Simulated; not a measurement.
# The cost of calculations on CsCdCl3

The system is a periodic cell of composition CsCdCl3. A relaxation of cell and atoms at the r²SCAN+rVV10 level (10 atoms, 4×4×4 k mesh) needed 2.8 min, on 4 threads of an Intel Xeon at 2.5 GHz (Skylake/Cascade Lake). Every run below took under five minutes.

Starting cell: 10 atoms, edges of 7.360 Å, angles of 60°, 28.18 Å³ per atom. Relaxation of cell and atoms, computed with an electronic-structure code. Settings: plane waves to 500 eV with PAW; a 4×4×4 k mesh; no spin polarisation. r²SCAN+rVV10 took 2.8 min on 4 threads of an Intel Xeon at 2.5 GHz (Skylake/Cascade Lake). Result: relaxed volume 28.40 Å³/atom, gap 2.51 eV.

Starting cell: 10 atoms, space group R3c, edges of 7.518 Å, angles of 58.7°, 29.18 Å³ per atom. Relaxation of cell and atoms, run with an electronic-structure code. Further output: fields on a grid. Settings: plane waves to 420 eV with PAW; a 4×4×4 k mesh; no spin polarisation. PBEsol took 2.6 min on 4 threads of an Intel Xeon at 2.5 GHz (Skylake/Cascade Lake). Result: relaxed volume 28.18 Å³/atom, gap 1.68 eV.

The r²SCAN+rVV10 run was launched with `dft run input.yaml --threads 4 --pin off --max-ram 4608MiB --backend cpu --events-out ev --progress --plain --runs-dir out`.

Each time is the wall time of a single run on a host shared with other jobs, which makes it rough. The times of the program are those of a development build of December 2026. Gaps are read on the k mesh, which can miss the band edges. The results hold for the settings shown, and need not be converged.
